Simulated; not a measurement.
What PBE and HSE06 cost for CsRu2As2

The system is a crystal of composition CsRu2As2. A run at the HSE06 level (5 atoms, 6×6×6 k mesh) took 4.1 min, on 4 threads of an Arm Neoverse V2. Every run below took under five minutes.

Cell: 5 atoms, space group I4/mmm, edges of 7.889 Å, angles of 150°, 150° and 42.9°, 24.45 Å³ per atom. Single points with forces, stress and populations, computed with an electronic-structure code. Settings: a 6×6×6 k mesh; no spin polarisation. Hardware for each run: 4 threads of an Arm Neoverse V2.

Method   Basis        Gap (eV)  Pressure (GPa)  Largest force (eV/Å)  Wall time  Notes
PBE      PAW, 420 eV  none      0.6             0.053                 4.3 s      also fields on a grid
HSE06    PAW, 420 eV  none      −3.0            0.894                 4.1 min    also DOS
r²SCANh  PAW, 500 eV  none      −2.8            0.633                 3.5 min    also DOS and fields on a grid

No ratio to PBE is drawn for HSE06 or r²SCANh, since the runs differ in settings.

The HSE06 run was launched with:
    dft run input.yaml --threads 4 --pin off --max-ram 8192MiB --backend cpu --events-out ev --progress --plain --runs-dir out

Each time is the wall time of a single run on a host shared with other jobs, which makes it rough. The program was a development build of December 2026, and later builds may differ in speed. Results belong to these settings; their convergence is not shown here.
